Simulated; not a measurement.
# The cost of calculations on InSi2H4OF

InSi2H4OF has 9 atoms, and is taken here as neutral and with spin multiplicity 1. A run at the r²SCAN-D4/def2-SVP level (110 basis functions) needed 2.6 s, on 2 threads of an Arm Neoverse V2. Every run below took under ten seconds.

Neighbour distances include: In–Si 2.83 Å, Si–F 1.64 Å, Si–O 1.59 to 1.68 Å, In–H 2.09 Å. Single points, run with an electronic-structure code. Each run used 2 threads of an Arm Neoverse V2.

| Method | Basis | Energy (hartree) | HOMO–LUMO gap (eV) | Wall time | Notes |
| --- | --- | --- | --- | --- | --- |
| r²SCAN-D4 | def2-SVP (110 functions) | −946.27237 | 2.33 | 2.6 s | no search from other starts; core potential |
| HF | STO-3G (59 functions) | −6428.21654 | – | 0.54 s |  |

No cost ratio is given, since the runs differ in settings.

The r²SCAN-D4/def2-SVP run was launched with `dft run input.yaml --threads 2 --pin off --max-ram 4350MiB --events-out events.jsonl --progress --plain --runs-dir runs`.

Times are wall-clock times, each measured once on a host shared with other jobs, which makes it rough. The times of the program are those of a development build of December 2026. Unless noted, its times include a search for a lower state from other starts. Results belong to these settings; their convergence is not shown here.
